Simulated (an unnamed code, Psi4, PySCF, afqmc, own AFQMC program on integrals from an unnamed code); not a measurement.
# What PBE and CCSDT(Q) cost for Ge2H6

Ge2H6 has 8 atoms, and is taken here as neutral and with spin multiplicity 1. A run at the CCSDT(Q)/cc-pVDZ level (84 basis functions) finished in 1.7 min in the unnamed code, on 1 thread of an Intel Xeon at 2.5 GHz.

Neighbour distances: Ge–Ge 2.42 Å, Ge–H 1.54 Å. Single points, run with the unnamed code.

| Method | Basis | Energy (hartree) | Correlation energy (hartree) | HOMO–LUMO gap (eV) | Wall time | Hardware | Notes |
| --- | --- | --- | --- | --- | --- | --- | --- |
| PBE | cc-pVDZ (84 functions) | −4156.88396 | – | 6.69 | 5.5 s | 1 thread, Intel Xeon at 2.5 GHz |  |
| revPBE | cc-pVDZ (84 functions) | −4157.21118 | – | – | 6.5 s | 1 thread, Intel Xeon at 2.5 GHz |  |
| r²SCAN | cc-pVDZ (84 functions) | −4157.50841 | – | – | 12 s | 1 thread, Intel Xeon at 2.5 GHz | also forces |
| HF | cc-pVDZ (84 functions) | −4154.15013 | – | 14.39 | 6.0 s | 1 thread, Intel Xeon at 2.5 GHz |  |
| B3LYP | cc-pVDZ (84 functions) | −4157.63417 | – | – | 10 s | 1 thread, Intel Xeon at 2.5 GHz |  |
| BHLYP | cc-pVDZ (84 functions) | −4157.49102 | – | – | 11 s | 1 thread, Intel Xeon at 2.5 GHz |  |
| ωB97M-V | cc-pVDZ (84 functions) | −4157.27505 | – | 12.44 | 29 s | 1 thread, Intel Xeon at 2.5 GHz | also forces |
| B2PLYP | cc-pVDZ (84 functions) | −4156.68026 | – | – | 13 s | 1 thread, Intel Xeon at 2.5 GHz | 28 frozen orbitals |
| MP2 | STO-3G (42 functions) | −4107.10596 | −0.07201 | – | 2.5 s | 1 thread, Intel Xeon at 2.5 GHz | 28 frozen orbitals; unrestricted |
| RPA@PBE | cc-pVDZ (84 functions) | −4154.54008 | −0.43141 | – | 11 s | 1 thread, Intel Xeon at 2.5 GHz | 28 frozen orbitals |
| CCSD(T) | cc-pVDZ (84 functions) | −4154.41033 | −0.26019 | – | 22 s | 1 thread, Intel Xeon at 2.5 GHz | 28 frozen orbitals |
| CCSD(T) | def2-TZVPP (180 functions) | −4154.53006 | −0.31073 | – | 12 s | 1 thread, Arm Neoverse V1 | 28 frozen orbitals |
| BCCD(T) | cc-pVDZ (84 functions) | −4154.41035 | −0.26022 | – | 13 s | 1 thread, Intel Xeon at 2.5 GHz | 28 frozen orbitals |
| CCSDT(Q) | cc-pVDZ (84 functions) | −4154.41161 | −0.26147 | – | 1.7 min | 1 thread, Intel Xeon at 2.5 GHz | 28 frozen orbitals |

No ratio to PBE/cc-pVDZ is drawn for the higher levels, because of different hardware or settings or possibly different loads on the hosts. CCSDT(Q)/cc-pVDZ lies 1.28 millihartree below CCSD(T)/cc-pVDZ. A busy host probably lengthened several of these runs.

The geometry is the same as above. Single point, computed with afqmc (an in-house AFQMC program). Settings: cc-pVDZ (84 functions); 14 correlated electrons; integrals made beforehand. AFQMC/HF (phaseless, with the HF trial state; statistical error 1.64 millihartree). Result: energy −4154.41458 hartree.

Neighbour distances: Ge–Ge 2.42 Å, Ge–H 1.54 Å. Single points, run with Psi4 1.11. Settings: 6-31G* (76 functions).

| Method | Energy (hartree) | Correlation energy (hartree) | HOMO–LUMO gap (eV) | Notes |
| --- | --- | --- | --- | --- |
| PBE | −4156.37846 | – | 6.62 | also forces |
| r²SCAN | −4156.99046 | – | 7.33 |  |
| HF | −4153.62529 | – | 13.89 | also forces |
| HSE06 | −4156.48468 | – | 7.75 |  |
| DSD-PBEP86 | −4155.35811 | – | – | 18 frozen orbitals; density fitting for correlation |
| MP2 | −4154.12254 | −0.49725 | – | 18 frozen orbitals |
| MP3 | −4154.10987 | −0.48458 | – | 18 frozen orbitals |
| CCSD(T) | −4154.14371 | −0.51842 | – | 18 frozen orbitals |

MP2 gives 96 % of the correlation energy of CCSD(T).

The geometry is the same as just above. Single points, computed with PySCF 2.14.0. Settings: 6-31G* (76 functions). Each run used 1 thread of an AMD EPYC 7R43 (Zen 3).

| Method | Energy (hartree) | Correlation energy (hartree) | HOMO–LUMO gap (eV) | Notes |
| --- | --- | --- | --- | --- |
| PBE | −4156.37846 | – | 6.62 |  |
| r²SCAN | −4156.99124 | – | 7.33 |  |
| B3LYP | −4157.12380 | – | 8.02 |  |
| B2PLYP | −4156.25626 | – | – | 18 frozen orbitals |
| CCSD(T) | −4154.14371 | −0.51842 | – | 18 frozen orbitals |

The CCSDT(Q)/cc-pVDZ run was launched with `dft run in.yaml --threads 1 --pin off --events-out ev --progress --plain --max-ram 2393MiB`.

Each time is the wall time of a single run on a host shared with other jobs, which makes it rough. The unnamed code was a development build of December 2026, and later builds may differ in speed. Unless noted, its times include a search for a lower state from other starts. The results hold for the settings shown, and need not be converged.
